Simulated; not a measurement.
# Al2O at 11 levels of theory: results, times and hardware

Al2O has 3 atoms, and is taken here with a charge of +1 and with spin multiplicity 2. A run at the CCSDT(Q)/cc-pVTZ level (98 basis functions) finished in 61 s, on one NVIDIA H100 GPU and 2 threads of an AMD EPYC 7R13 (Zen 3).

Neighbour distances: Al–Al 2.55 Å, Al–O 1.61 Å. Single points, computed with an electronic-structure code. Settings: cc-pVTZ (98 functions).

| Method | Energy (hartree) | Correlation energy (hartree) | Wall time | Hardware | Notes |
| --- | --- | --- | --- | --- | --- |
| PBE | −559.44497 | – | 22 s | 1 × NVIDIA H100 + 2 threads, AMD EPYC 7R13 (Zen 3) | unrestricted |
| revPBE | −559.66682 | – | 15 s | 1 × NVIDIA H100 + 2 threads, AMD EPYC 7R13 (Zen 3) | unrestricted |
| r²SCAN | −559.69090 | – | 18 s | 1 × NVIDIA H100 + 2 threads, AMD EPYC 7R13 (Zen 3) | unrestricted |
| HF | −558.45472 | – | 16 s | 1 thread, AMD EPYC 7R13 (Zen 3) | unrestricted |
| B3LYP | −559.82427 | – | 10 s | 1 × NVIDIA H100 + 2 threads, AMD EPYC 7R13 (Zen 3) | unrestricted |
| PBE0 | −559.46911 | – | 12 s | 1 × NVIDIA H100 + 2 threads, AMD EPYC 7R13 (Zen 3) | unrestricted |
| ωB97M-V | −559.73286 | – | 18 s | 1 × NVIDIA H100 + 2 threads, AMD EPYC 7R13 (Zen 3) | unrestricted |
| B2PLYP | −559.49219 | – | 21 s | 1 × NVIDIA H100 + 2 threads, AMD EPYC 7R13 (Zen 3) | 11 frozen orbitals; unrestricted |
| RPA@PBE | −558.94958 | −0.58712 | 20 s | 1 × NVIDIA H100 + 2 threads, AMD EPYC 7R13 (Zen 3) | 11 frozen orbitals; unrestricted |
| CCSD(T) | −558.78441 | −0.38361 | 30 s | 1 × NVIDIA H100 + 2 threads, AMD EPYC 7R13 (Zen 3) | 11 frozen orbitals; restricted open-shell |
| CCSDT(Q) | −558.78539 | −0.38458 | 61 s | 1 × NVIDIA H100 + 2 threads, AMD EPYC 7R13 (Zen 3) | 11 frozen orbitals; restricted open-shell |

No ratio to PBE is drawn for the higher levels, because of different settings or searches for a lower state. ⟨S²⟩ of the unrestricted determinant reaches 1.19, against 0.75 for a pure spin state. CCSDT(Q) lies 0.98 millihartree below CCSD(T). The T1 diagnostic reaches 0.085, so coupled cluster is less dependable here than usual.

The CCSDT(Q) run was launched with `dft run in.yaml --threads 2 --pin off --events-out ev --progress --plain --max-ram 24576MiB --backend cuda --devices 0, --max-vram 18GiB`.

Each time is the wall time of a single run on a host shared with other jobs, which makes it rough. Other jobs may have used the GPU too. The program was a development build of December 2026, and later builds may differ in speed. Unless noted, its times include a search for a lower state from other starts. Results belong to these settings; their convergence is not shown here.
